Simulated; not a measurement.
# The cost of calculations on Se2Cl2

Se2Cl2 has 4 atoms, and is taken here with a charge of +1 and with spin multiplicity 2. A run at the CCSD(T)/def2-TZVPP level (180 basis functions) finished in 8.0 s, on one NVIDIA H100 GPU and 2 threads of an AMD EPYC 7R13 (Zen 3). Every run below took under five minutes.

Neighbour distances: Se–Se 2.23 Å, Se–Cl 2.19 Å. Single points, run with an electronic-structure code. Settings: unrestricted.

| Method | Basis | Energy (hartree) | Correlation energy (hartree) | Wall time | Hardware | Notes |
| --- | --- | --- | --- | --- | --- | --- |
| PBE-D4 | def2-TZVPP (180 functions) | −5722.16016 | – | 13 s | 2 threads, AMD EPYC 7R13 (Zen 3) |  |
| r²SCAN-D4 | def2-TZVPP (180 functions) | −5723.14701 | – | 33 s | 2 threads, AMD EPYC 7R13 (Zen 3) |  |
| B3LYP-D4 | def2-TZVPP (180 functions) | −5723.33062 | – | 20 s | 2 threads, AMD EPYC 7R13 (Zen 3) |  |
| PBE0-D4 | def2-TZVPP (180 functions) | −5722.35842 | – | 29 s | 2 threads, AMD EPYC 7R13 (Zen 3) |  |
| ωB97M-V | def2-TZVPP (180 functions) | −5722.90080 | – | 74 s | 2 threads, AMD EPYC 7R13 (Zen 3) |  |
| B2PLYP | def2-TZVPP (180 functions) | −5722.20164 | – | 35 s | 2 threads, AMD EPYC 7R13 (Zen 3) | 28 frozen orbitals |
| MP2 | def2-QZVPP (318 functions) | −5720.04553 | −1.52590 | 20 s | 1 × NVIDIA H100 + 2 threads, AMD EPYC 7R13 (Zen 3) | 28 frozen orbitals |
| CCSD(T) | def2-TZVPP (180 functions) | −5719.36380 | −0.96726 | 8.0 s | 1 × NVIDIA H100 + 2 threads, AMD EPYC 7R13 (Zen 3) | 28 frozen orbitals |

No ratio to PBE-D4/def2-TZVPP is drawn for the higher levels, because of different hardware or settings or searches for a lower state.

The CCSD(T)/def2-TZVPP run was launched with `dft run in.yaml --threads 2 --pin off --events-out ev --progress --plain --max-ram 22528MiB --backend cuda --devices 0, --max-vram 18GiB`.

Times are wall-clock times, each measured once on a host shared with other jobs, which makes it rough. Other jobs may have used the GPU too. The program was a development build of December 2026, and later builds may differ in speed. Unless noted, its times include a search for a lower state from other starts. The results hold for the settings shown, and need not be converged.
